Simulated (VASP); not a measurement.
How long does PBE0 take for Sr8Cl15?

The system is a supercell of composition Sr8Cl15. A run at the PBE0 level (23 atoms, 1×1×1 k mesh) took 4.6 min in VASP, on one NVIDIA H100 GPU and 1 MPI rank on an AMD EPYC 7R13 (Zen 3). Every run below took under five minutes.

Cell: 23 atoms, edges of 9.954 Å, angles of 60°, 30.32 Å³ per atom. Single point with forces, stress, populations and field gradients, computed with VASP 6.6.1. Settings: plane waves to 520 eV with PAW (Cl, Sr_sv); a 1×1×1 k mesh; spin-polarised; total moment held. PBE0 (PRECFOCK = Fast) took 4.6 min on one NVIDIA H100 GPU and 1 MPI rank on an AMD EPYC 7R13 (Zen 3). Result: pressure −0.7 GPa, largest force 0.045 eV/Å, net moment 1.00 μB.

The time of PBE0 includes a first step with PBE, which took 69 s.

Another structure of this composition: 23 atoms, edges of 9.619 Å, angles of 60°, 27.37 Å³ per atom. Single point with forces, stress, populations and fields on a grid, computed with VASP 6.6.1. Settings: plane waves to 520 eV with PAW (Cl, Sr_sv); a 1×1×1 k mesh; spin-polarised; total moment held. LDA took 3.0 min with 1 MPI rank on an AMD EPYC 9R14 (Zen 4). Result: pressure 0.9 GPa, largest force 0.493 eV/Å, net moment 1.00 μB.

A busy host probably lengthened the run of LDA.

Each step of the PBE0 run was launched with:
    mpirun -np 1 vasp_std > vasp.out

Each time is the wall time of a single run on a host shared with other jobs, which makes it rough. Other jobs may have used the GPU too. The 1×1×1 mesh is coarse, and a denser one would cost more. Results belong to these settings; their convergence is not shown here.
